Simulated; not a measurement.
# YbPb at 3 levels of theory: results, times and hardware

The system is a crystal of composition YbPb. A run at the r²SCAN level (2 atoms, 10×10×10 k mesh) needed 12 s, on 2 threads of an Arm Neoverse V1. Every run below took under a minute.

Cell: 2 atoms, space group Pm-3m, edges of 3.905 Å, angles of 90°, 29.77 Å³ per atom. Single points with forces, stress and populations, run with an electronic-structure code. Settings: a 10×10×10 k mesh; no spin polarisation. Hardware for each run: 2 threads of an Arm Neoverse V1.

| Method | Basis | Gap (eV) | Pressure (GPa) | Wall time | Notes |
| --- | --- | --- | --- | --- | --- |
| LDA | PAW, 420 eV | none | −4.5 | 3.3 s |  |
| PBEsol | PAW, 420 eV | none | −2.6 | 3.4 s |  |
| r²SCAN | PAW, 500 eV | none | −1.4 | 12 s | also fields on a grid |

No ratio to LDA is drawn for r²SCAN, since the runs differ in settings.

The r²SCAN run was launched with `dft run input.yaml --threads 2 --pin off --max-ram 2662MiB --backend cpu --events-out ev --progress --plain --runs-dir out`.

Times are wall-clock times, each measured once on a host shared with other jobs, which makes it rough. The times of the program are those of a development build of December 2026. Results belong to these settings; their convergence is not shown here.
